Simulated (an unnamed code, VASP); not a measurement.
# RhAuS2 at 2 levels of theory: results, times and hardware

The system is a crystal of composition RhAuS2. A relaxation of cell and atoms at the r²SCAN+rVV10 level (8 atoms, 6×6×6 k mesh) needed 68 min in VASP, with 1 MPI rank on an Intel Xeon.

Starting cell: 8 atoms, space group P4/mmm, edges of 5.360 Å, angles of 109.7°, 109.7° and 109°, 14.82 Å³ per atom. Relaxation of cell and atoms, computed with VASP 6.6.1. Settings: plane waves to 550 eV with PAW (Au, Rh_pv, S); a 6×6×6 k mesh; no spin polarisation. r²SCAN+rVV10 took 68 min with 1 MPI rank on an Intel Xeon. Result: relaxed volume 15.26 Å³/atom, no gap.

The time of r²SCAN+rVV10 includes a first relaxation with PBE, which took 20 min.

Starting cell: 8 atoms, space group I4/mcm, edges of 6.141 Å, angles of 104.8°, 104.8° and 119.2°, 21.79 Å³ per atom. Relaxation of cell and atoms, run with the unnamed code. Settings: plane waves to 420 eV with PAW; a 4×4×4 k mesh; no spin polarisation; PBEsol on 4 threads of an Arm Neoverse V1. Result: relaxed volume 14.82 Å³/atom, no gap.

Each step of the r²SCAN+rVV10 run was launched with `mpirun -np 1 vasp_std > vasp.out`.

Times are wall-clock times, each measured once on a shared host, where other jobs can slow it. The unnamed code was a development build of December 2026. The results hold for the settings shown, and need not be converged.
